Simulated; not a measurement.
# Timings for C6H7NS: r²SCAN, CCSD(T) and more

C6H7NS (SMILES Cc1cnccc1S) has 15 atoms, and is taken here as neutral and with spin multiplicity 1. A run at the CCSD(T)/def2-SVP level (151 basis functions) needed 95 s, on 2 threads of an Arm Neoverse V1. Every run below took under five minutes.

Neighbour distances include: C–S 1.76 Å, C–N 1.33 Å, C–C 1.39 to 1.50 Å, S–H 1.35 Å. Single points, computed with an electronic-structure code. Hardware for each run: 2 threads of an Arm Neoverse V1.

| Method | Basis | Energy (hartree) | Correlation energy (hartree) | Wall time | Notes |
| --- | --- | --- | --- | --- | --- |
| MP2 | def2-TZVPP (357 functions) | −684.70825 | −1.33580 | 31 s | 12 frozen orbitals |
| CCSD(T) | def2-SVP (151 functions) | −684.10688 | −1.18725 | 95 s | 12 frozen orbitals |

No cost ratio is given, since the runs differ in settings.

Another geometry was used too. Neighbour distances include: C–S 1.77 Å, C–N 1.32 Å, C–C 1.38 to 1.50 Å, S–H 1.33 Å. Single point, computed with an electronic-structure code. Settings: def2-SVP (151 functions); no search from other starts. r²SCAN-D4 took 5.7 s on 2 threads of an Arm Neoverse V1. Result: energy −685.26730 hartree, HOMO–LUMO gap 4.57 eV.

The CCSD(T)/def2-SVP run was launched with `dft run input.yaml --threads 2 --pin off --max-ram 5220MiB --events-out events.jsonl --progress --plain --runs-dir runs`.

Times are wall-clock times, each measured once on a shared host, where other jobs can slow it. The times of the program are those of a development build of December 2026. Unless noted, its times include a search for a lower state from other starts. The results hold for the settings shown, and need not be converged.
